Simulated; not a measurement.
# What HF and r²SCAN cost for C6H9Cl

C6H9Cl (SMILES CC#CC(C)(C)Cl) has 16 atoms, and is taken here as neutral and with spin multiplicity 1. A run at the r²SCAN-D4/def2-SVP level (147 basis functions) needed 2.0 s, on 4 threads of an Arm Neoverse V2. Every run below took under ten seconds.

Neighbour distances: C–Cl 1.83 Å, C–C 1.20 to 1.52 Å, C–H 1.09 Å. Single points, computed with an electronic-structure code. Hardware for each run: 4 threads of an Arm Neoverse V2.

| Method | Basis | Energy (hartree) | Wall time | Notes |
| --- | --- | --- | --- | --- |
| r²SCAN-D4 | def2-SVP (147 functions) | −693.70925 | 2.0 s | no search from other starts |
| HF | STO-3G (48 functions) | −684.19490 | 0.18 s |  |

No ratio is drawn from the two times, since the runs differ in settings.

The r²SCAN-D4/def2-SVP run was launched with `dft run input.yaml --threads 4 --pin off --max-ram 7830MiB --events-out events.jsonl --progress --plain --runs-dir runs`.

Times are wall-clock times, each measured once on a shared host, where other jobs can slow it. The times of the program are those of a development build of December 2026. Unless noted, its times include a search for a lower state from other starts. Results belong to these settings; their convergence is not shown here.
